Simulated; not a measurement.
CH4MoO4: results and run times by method

CH4MoO4 has 10 atoms, and is taken here as neutral and with spin multiplicity 3, which need not be its ground state. A run at the r²SCAN-D4/def2-SVP level (121 basis functions) finished in 8.7 s, on 2 threads of an Arm Neoverse V1. Every run below took under a minute.

Neighbour distances: Mo–O 1.65 to 1.77 Å, Mo–C 1.97 Å, O–H 0.96 to 0.97 Å. No bond of normal length joins CH2MoO3 and H2O, which come within 2.21 Å. Single points, run with an electronic-structure code. Settings: unrestricted. Each one ran with 2 threads of an Arm Neoverse V1.

Method     Basis                     Energy (hartree)  Wall time  Notes
r²SCAN-D4  def2-SVP (121 functions)  −409.15196        8.7 s      no search from other starts; core potential
HF         STO-3G (56 functions)     −4270.99569       14 s

No cost ratio is given, since the runs differ in settings. ⟨S²⟩ of the unrestricted determinant reaches 3.15, against 2.00 for a pure spin state.

The r²SCAN-D4/def2-SVP run was launched with:
    dft run input.yaml --threads 2 --pin off --max-ram 5220MiB --events-out events.jsonl --progress --plain --runs-dir runs

Times are wall-clock times, each measured once on a shared host, where other jobs can slow it. The program was a development build of December 2026, and later builds may differ in speed. Unless noted, its times include a search for a lower state from other starts. The results hold for the settings shown, and need not be converged.
